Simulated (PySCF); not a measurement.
# How long does ωB97X take for YbH6O3?

YbH6O3 has 10 atoms, and is taken here with a charge of +3 and with spin multiplicity 1. A run at the ωB97X level (105 basis functions) needed 6.2 s in PySCF, on 2 threads of an Arm Neoverse V2, building on an earlier run.

Neighbour distances: Yb–O 2.21 Å, O–H 0.99 Å. Single points with forces, run with PySCF 2.14.0. Settings: Yb lcecp-1-SVP with ECP59, O def2-SVP, H def2-SVP (105 functions); density fitting; 13 f electrons in the core, outside the multiplicity; started from an earlier run. Each one ran with 2 threads of an Arm Neoverse V2.
- revPBE: 4.9 s; energy −267.38809 hartree, HOMO–LUMO gap 5.50 eV
- M06-L: 7.5 s; energy −267.41932 hartree, HOMO–LUMO gap 6.80 eV
- r²SCAN: 7.7 s; energy −267.33422 hartree, HOMO–LUMO gap 6.55 eV
- ωB97X: 6.2 s; energy −267.38339 hartree, HOMO–LUMO gap 13.29 eV

No ratio to revPBE is drawn for M06-L, r²SCAN or ωB97X, because of a start from an earlier run.

The ωB97X run was launched with `OMP_NUM_THREADS=2 python run.py`.

Each time is the wall time of a single run on a host shared with other jobs, which makes it rough. Results belong to these settings; their convergence is not shown here.
